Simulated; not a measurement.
# What HF and r²SCAN cost for C5H4FN

C5H4FN (SMILES C=C=C(C#N)CF) has 11 atoms, and is taken here as neutral and with spin multiplicity 1. A run at the r²SCAN-D4/def2-SVP level (118 basis functions) finished in 2.2 s, on 2 threads of an Arm Neoverse V1.

Neighbour distances: C–F 1.38 Å, C–N 1.15 Å, C–C 1.29 to 1.51 Å, C–H 1.08 to 1.09 Å. Single points, run with an electronic-structure code. Each one ran with 2 threads of an Arm Neoverse V1.
- r²SCAN-D4 (def2-SVP, 118 functions; no search from other starts): 2.2 s; energy −346.98453 hartree
- HF (STO-3G, 39 functions): 0.20 s; energy −340.99848 hartree

No cost ratio is given, since the runs differ in settings.

The r²SCAN-D4/def2-SVP run was launched with `dft run input.yaml --threads 2 --pin off --max-ram 4350MiB --events-out events.jsonl --progress --plain --runs-dir runs`.

Each time is the wall time of a single run on a shared host, where other jobs can slow it. The program was a development build of December 2026, and later builds may differ in speed. Unless noted, its times include a search for a lower state from other starts. Results belong to these settings; their convergence is not shown here.
